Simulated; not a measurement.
# CH5ClO2Zr: results and run times by method

CH5ClO2Zr has 10 atoms, and is taken here with a charge of +1 and with spin multiplicity 2. A run at the r²SCAN0/def2-TZVPD level (248 basis functions) took 27 s, on 4 threads of an Arm Neoverse V2. Every run below took under a minute.

Neighbour distances include: Zr–Cl 2.37 Å, Zr–O 1.91 Å, Zr–C 2.21 Å, O–H 0.95 Å. Single points, run with an electronic-structure code. Settings: core potential. Each one ran with 4 threads of an Arm Neoverse V2.
- r²SCAN-D3(BJ) (def2-SVP, 116 functions; unrestricted): 13 s; energy −698.29632 hartree
- r²SCAN0 (def2-TZVPD, 248 functions; restricted open-shell; also forces): 27 s; energy −698.60978 hartree

No cost ratio is given, since the runs differ in settings.

The r²SCAN0/def2-TZVPD run was launched with `dft run in.yaml --threads 4 --pin off --events-out ev --progress --plain --max-ram 10444MiB`.

Each time is the wall time of a single run on a host shared with other jobs, which makes it rough. The times of the program are those of a development build of December 2026. Unless noted, its times include a search for a lower state from other starts. The results hold for the settings shown, and need not be converged.
